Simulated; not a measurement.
# How long does HSE06 take for C4H7CuN2O?

C4H7CuN2O has 15 atoms, and is taken here with a charge of +1 and with spin multiplicity 2. A run at the HSE06-D4/def2-TZVP level (304 basis functions) needed 69 s, on 4 threads of an Arm Neoverse V2, building on an earlier run.

Neighbour distances include: Cu–O 1.79 Å, Cu–C 1.87 Å, C–O 1.37 Å, C–N 1.35 to 1.38 Å. Single points, run with an electronic-structure code. Settings: def2-TZVP (304 functions); unrestricted; no search from other starts. Each run used 4 threads of an Arm Neoverse V2.
- PBE-D4 (started from an earlier run): 13 s; energy −1981.15059 hartree
- HSE06-D4 (started from an earlier run): 69 s; energy −1981.12540 hartree
- PBE0-D4: 72 s; energy −1981.14629 hartree

No ratio to PBE-D4 is drawn for HSE06-D4 or PBE0-D4, because of different settings or a start from an earlier run.

The HSE06-D4 run was launched with `dft run in.yaml --threads 4 --pin off --events-out ev --progress --plain --max-ram 4787MiB`.

Each time is the wall time of a single run on a shared host, where other jobs can slow it. The times of the program are those of a development build of December 2026. Results belong to these settings; their convergence is not shown here.
